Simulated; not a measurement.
# GaAl3P4: results and run times by method

The system is a periodic cell of composition GaAl3P4. A run at the HSE06 level (64 atoms, 1×1×1 shifted k mesh) needed 4.5 min, on 7 threads of an Arm Neoverse V2.

Cell: 64 atoms, space group P1, edges of 10.928 Å, angles of 90°, 20.39 Å³ per atom. Single point with forces, populations and analysis of states, run with an electronic-structure code. Settings: plane waves to 420 eV with PAW; a 1×1×1 shifted k mesh; no spin polarisation; symmetry off. HSE06 took 4.5 min on 7 threads of an Arm Neoverse V2. Result: gap 2.89 eV, largest force 0.091 eV/Å.

Starting cell: 64 atoms, space group P1, edges of 10.924 Å, angles of 90°, 20.37 Å³ per atom. Relaxation of the atoms and part of the cell, run with an electronic-structure code. Further output: populations. Settings: plane waves to 420 eV with PAW; a 1×1×1 shifted k mesh; no spin polarisation; symmetry off. PBEsol took 58 s on 7 threads of an Arm Neoverse V2. Result: relaxed volume 20.39 Å³/atom, gap 2.01 eV.

The HSE06 run was launched with `dft run in.yaml --threads 7 --pin off --max-ram 13300MiB --runs-dir r --events-out ev --progress --plain`.

Each time is the wall time of a single run on a shared host, where other jobs can slow it. The program was a development build of December 2026, and later builds may differ in speed. Gaps are read on the k mesh, which can miss the band edges. The results hold for the settings shown, and need not be converged.
